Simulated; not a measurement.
# How long does r²SCAN take for Ca3Tl?

The system is a crystal of composition Ca3Tl. A relaxation of cell and atoms at the r²SCAN level (8 atoms, 6×6×8 k mesh) finished in 2.8 min, on 1 thread of an Intel Xeon Platinum 8259CL (Cascade Lake).

Starting cell: 8 atoms, space group P6_3/mmc, edges of 7.376, 7.376 and 5.569 Å, angles of 90°, 90° and 120°, 32.80 Å³ per atom. Relaxations of cell and atoms, run with an electronic-structure code. Settings: a 6×6×8 k mesh; no spin polarisation.

| Method | Basis | Relaxed volume (Å³/atom) | Gap (eV) | Wall time | Hardware |
| --- | --- | --- | --- | --- | --- |
| PBE | PAW, 420 eV | 33.43 | none | 3.7 min | 1 thread, Intel Xeon at 2.5 GHz (Skylake/Cascade Lake) |
| r²SCAN | PAW, 500 eV | 32.69 | none | 2.8 min | 1 thread, Intel Xeon Platinum 8259CL (Cascade Lake) |

No ratio is drawn from the two times, since the runs differ in hardware and settings.

The r²SCAN run was launched with `dft run input.yaml --threads 1 --pin off --max-ram 2560MiB --backend cpu --events-out ev --progress --plain --runs-dir out`.

Each time is the wall time of a single run on a shared host, where other jobs can slow it. The program was a development build of December 2026, and later builds may differ in speed. Results belong to these settings; their convergence is not shown here.
